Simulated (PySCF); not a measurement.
# The cost of calculations on C5H6NO

C5H6NO (SMILES N#CCC1CC1[O-]) has 13 atoms, and is taken here with a charge of −1 and with spin multiplicity 1. An NMR calculation at the HSE06/pcSseg-1 level (149 basis functions) finished in 21 s in PySCF, on 1 thread of an Arm Neoverse V1. Every run below took under a minute.

Neighbour distances: C–O 1.29 Å, C–N 1.15 Å, C–C 1.43 to 1.55 Å, C–H 1.08 to 1.12 Å. NMR calculations, computed with PySCF 2.14.0 (with in-house routines). Settings: density fitting. Each one ran with 1 thread of an Arm Neoverse V1.
- B3LYP (6-31G-J, 108 functions; also field gradients and a triplet excitation): 11 s; mean C shielding 138.4 ppm, mean H shielding 31.37 ppm, HOMO–LUMO gap 4.50 eV
- HSE06 (pcSseg-1, 149 functions): 21 s; mean C shielding 136.5 ppm, mean H shielding 30.12 ppm, HOMO–LUMO gap 4.28 eV
- PBE0 (pcSseg-1, 149 functions; also field gradients): 15 s; mean C shielding 137.2 ppm, mean H shielding 30.12 ppm, HOMO–LUMO gap 5.05 eV

No ratio to B3LYP/6-31G-J is drawn for HSE06/pcSseg-1 or PBE0/pcSseg-1, since the runs differ in settings.

Times are wall-clock times, each measured once on a shared host, where other jobs can slow it. The results hold for the settings shown, and need not be converged.
